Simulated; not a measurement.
The cost of calculations on Ta5Si3

Ta5Si3 has 8 atoms, and is taken here with a charge of +1 and with spin multiplicity 1. A run at the PBE0-D4/def2-TZVP level (311 basis functions) needed 20 s, on 4 threads of an Arm Neoverse V2, building on an earlier run. Every run below took under a minute.

Neighbour distances: Ta–Ta 2.49 to 4.07 Å, Ta–Si 2.49 to 2.93 Å, Si–Si 2.30 to 2.48 Å. Single points, run with an electronic-structure code. Settings: def2-TZVP (311 functions); no search from other starts; core potential; started from an earlier run. Each one ran with 4 threads of an Arm Neoverse V2.

Method     Energy (hartree)  HOMO–LUMO gap (eV)  Wall time  Notes
PBE-D4     −1153.10821       0.54                13 s       also forces
r²SCAN-D4  −1153.36750       0.64                26 s
PBE0-D4    −1152.87913       1.72                20 s

No ratio to PBE-D4 is drawn for r²SCAN-D4 or PBE0-D4, since the runs differ in settings.

The PBE0-D4 run was launched with:
    dft run in.yaml --threads 4 --pin off --events-out ev --progress --plain --max-ram 6963MiB

Times are wall-clock times, each measured once on a shared host, where other jobs can slow it. The times of the program are those of a development build of December 2026. The results hold for the settings shown, and need not be converged.
